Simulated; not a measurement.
# How long does r²SCAN take for CH7SeSi?

CH7SeSi has 10 atoms, and is taken here with a charge of +1 and with spin multiplicity 1. A run at the r²SCAN-D4/def2-SVP level (99 basis functions) took 1.9 s, on 2 threads of an Arm Neoverse V1. Every run below took under ten seconds.

Neighbour distances include: Si–Se 2.21 Å, Si–C 1.88 Å, Se–H 1.45 Å, Si–H 1.45 Å. No bond of normal length joins CH5SeSi, H and H, which come within 0.79 Å. Single points, computed with an electronic-structure code. Each run used 2 threads of an Arm Neoverse V1.

| Method | Basis | Energy (hartree) | Wall time | Notes |
| --- | --- | --- | --- | --- |
| r²SCAN-D4 | def2-SVP (99 functions) | −2732.58985 | 1.9 s | no search from other starts |
| HF | STO-3G (39 functions) | −2700.42107 | 0.18 s |  |

No cost ratio is given, since the runs differ in settings.

The r²SCAN-D4/def2-SVP run was launched with `dft run input.yaml --threads 2 --pin off --max-ram 4350MiB --events-out events.jsonl --progress --plain --runs-dir runs`.

Times are wall-clock times, each measured once on a shared host, where other jobs can slow it. The program was a development build of December 2026, and later builds may differ in speed. Unless noted, its times include a search for a lower state from other starts. The results hold for the settings shown, and need not be converged.
